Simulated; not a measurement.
# C4H7FOSi2: results and run times by method

C4H7FOSi2 (SMILES C#CC1C[SiH](F)O[SiH2]1) has 15 atoms, and is taken here as neutral and with spin multiplicity 1. A run at the CCSD(T)/def2-SVP level (155 basis functions) needed 21 s, on 4 threads of an Intel Xeon Platinum 8488C (Sapphire Rapids). Every run below took under a minute.

Neighbour distances include: Si–F 1.62 Å, Si–O 1.67 to 1.69 Å, Si–C 1.89 to 1.94 Å, C–C 1.21 to 1.57 Å. Single points, run with an electronic-structure code. Hardware for each run: 4 threads of an Intel Xeon Platinum 8488C (Sapphire Rapids).

| Method | Basis | Energy (hartree) | Correlation energy (hartree) | HOMO–LUMO gap (eV) | Dipole (D) | Wall time | Notes |
| --- | --- | --- | --- | --- | --- | --- | --- |
| PBE0 | def2-SVPD (230 functions) | −909.75366 | – | 7.51 | 2.52 | 5.1 s | also forces |
| MP2 | def2-TZVPP (368 functions) | −909.33734 | −1.35289 | – | – | 9.0 s | 16 frozen orbitals |
| CCSD(T) | def2-SVP (155 functions) | −908.54145 | −1.17067 | – | – | 21 s | 16 frozen orbitals |

No ratio to PBE0/def2-SVPD is drawn for MP2/def2-TZVPP or CCSD(T)/def2-SVP, since the runs differ in settings.

Another geometry was used too. Neighbour distances include: Si–F 1.61 Å, Si–O 1.63 to 1.64 Å, Si–C 1.90 to 1.93 Å, C–C 1.20 to 1.55 Å. Single point, computed with an electronic-structure code. Settings: def2-SVP (155 functions); no search from other starts. r²SCAN-D4 took 1.4 s on 4 threads of an Intel Xeon Platinum 8488C (Sapphire Rapids). Result: energy −910.10684 hartree.

The CCSD(T)/def2-SVP run was launched with `dft run input.yaml --threads 4 --pin off --max-ram 7830MiB --events-out events.jsonl --progress --plain --runs-dir runs`.

Each time is the wall time of a single run on a host shared with other jobs, which makes it rough. The program was a development build of December 2026, and later builds may differ in speed. Unless noted, its times include a search for a lower state from other starts. Results belong to these settings; their convergence is not shown here.
